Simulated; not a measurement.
# C4H3BF2 at 2 levels of theory: results, times and hardware

C4H3BF2 (SMILES FB1C=CC(F)=C1) has 10 atoms, and is taken here as neutral and with spin multiplicity 3, which need not be its ground state. A run at the CCSD(T)/def2-SVP level (113 basis functions) finished in 91 s, on 2 threads of an Arm Neoverse V2.

Neighbour distances include: C–F 1.33 Å, B–F 1.34 Å, C–C 1.39 to 1.45 Å, B–C 1.54 to 1.55 Å. Single points, run with an electronic-structure code. Settings: unrestricted. Each run used 2 threads of an Arm Neoverse V2.
- MP2 (def2-TZVPP, 259 functions; 7 frozen orbitals): 19 s; energy −378.08720 hartree, correlation energy −1.16289 hartree
- CCSD(T) (def2-SVP, 113 functions; 7 frozen orbitals): 91 s; energy −377.46985 hartree, correlation energy −0.99188 hartree

No cost ratio is given, since the runs differ in settings.

The CCSD(T)/def2-SVP run was launched with `dft run input.yaml --threads 2 --pin off --max-ram 5220MiB --events-out events.jsonl --progress --plain --runs-dir runs`.

Each time is the wall time of a single run on a shared host, where other jobs can slow it. The times of the program are those of a development build of December 2026. Unless noted, its times include a search for a lower state from other starts. The results hold for the settings shown, and need not be converged.
